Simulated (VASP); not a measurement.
CsKLiScI6 at 2 levels of theory: results, times and hardware

The system is a crystal of composition CsKLiScI6. A run at the HSE06 level (10 atoms, 2×2×2 k mesh) finished in 5.1 min in VASP, on one NVIDIA H100 GPU and 1 MPI rank on an AMD EPYC 7R13 (Zen 3).

Cell: 10 atoms, space group F-43m, edges of 7.963 Å, angles of 60°, 35.71 Å³ per atom. Single points with forces and stress, run with VASP 6.6.1. Settings: plane waves to 520 eV with PAW (Cs_sv, I, K_sv, Li_sv, Sc_sv); a 2×2×2 k mesh; no spin polarisation. Each run used one NVIDIA H100 GPU and 1 MPI rank on an AMD EPYC 7R13 (Zen 3).

Method  Gap (eV)  Largest force (eV/Å)  Wall time  Notes
PBEsol  1.95      0.010                 38 s       also fields on a grid
HSE06   3.13      0.013                 5.1 min    PRECFOCK = Fast

No ratio is drawn from the two times, since the runs differ in settings. From PBEsol to HSE06 the gap goes from 1.95 to 3.13 eV. The time of HSE06 includes a first step with PBE, which took 32 s.

Each step of the HSE06 run was launched with:
    mpirun -np 1 vasp_std > vasp.out

Times are wall-clock times, each measured once on a host shared with other jobs, which makes it rough. Other jobs may have used the GPU too. Gaps are read on the k mesh, which can miss the band edges. The results hold for the settings shown, and need not be converged.
